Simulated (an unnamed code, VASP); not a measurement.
Ru2Si: PBE and r²SCAN

The system is a crystal of composition Ru2Si. A relaxation of cell and atoms at the r²SCAN level (6 atoms, 10×10×10 k mesh) took 4.1 min in the unnamed code, on 1 thread of an Intel Xeon at 2.5 GHz (Skylake/Cascade Lake).

Starting cell: 6 atoms, space group I4/mcm, edges of 4.695 Å, angles of 105.4°, 105.4° and 117.9°, 13.06 Å³ per atom. Relaxation of cell and atoms, run with the unnamed code. Settings: plane waves to 500 eV with PAW; a 10×10×10 k mesh; no spin polarisation. r²SCAN took 4.1 min on 1 thread of an Intel Xeon at 2.5 GHz (Skylake/Cascade Lake). Result: relaxed volume 13.06 Å³/atom, no gap.

Starting cell: 6 atoms, space group I4/mcm, edges of 4.727 Å, angles of 105.5°, 105.5° and 117.7°, 13.34 Å³ per atom. Relaxation of cell and atoms, computed with VASP 6.6.1. Settings: plane waves to 500 eV with PAW (Ru_pv, Si); an 8×8×8 k mesh; no spin polarisation; PBE. Result: relaxed volume 13.34 Å³/atom, no gap.

The r²SCAN run was launched with:
    dft run input.yaml --threads 1 --pin off --max-ram 2560MiB --backend cpu --events-out ev --progress --plain --runs-dir out

Times are wall-clock times, each measured once on a shared host, where other jobs can slow it. The times of the unnamed code are those of a development build of December 2026. The results hold for the settings shown, and need not be converged.
